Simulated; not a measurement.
# What HF and r²SCAN cost for AlNHOBr

AlNHOBr has 5 atoms, and is taken here as neutral and with spin multiplicity 1. A run at the r²SCAN-D4/def2-SVP level (83 basis functions) took 1.5 s, on 1 thread of an Intel Xeon Platinum 8488C (Sapphire Rapids). Every run below took under ten seconds.

Neighbour distances: O–Br 1.85 Å, Al–O 1.65 Å, Al–N 1.70 Å, N–H 1.02 Å. Single points, run with an electronic-structure code. Each run used 1 thread of an Intel Xeon Platinum 8488C (Sapphire Rapids).

| Method | Basis | Energy (hartree) | Wall time | Notes |
| --- | --- | --- | --- | --- |
| r²SCAN-D4 | def2-SVP (83 functions) | −2946.49497 | 1.5 s | no search from other starts |
| HF | STO-3G (38 functions) | −2911.69919 | 0.24 s |  |

No ratio is drawn from the two times, since the runs differ in settings.

The r²SCAN-D4/def2-SVP run was launched with `dft run input.yaml --threads 1 --pin off --max-ram 2610MiB --events-out events.jsonl --progress --plain --runs-dir runs`.

Each time is the wall time of a single run on a shared host, where other jobs can slow it. The times of the program are those of a development build of December 2026. Unless noted, its times include a search for a lower state from other starts. The results hold for the settings shown, and need not be converged.
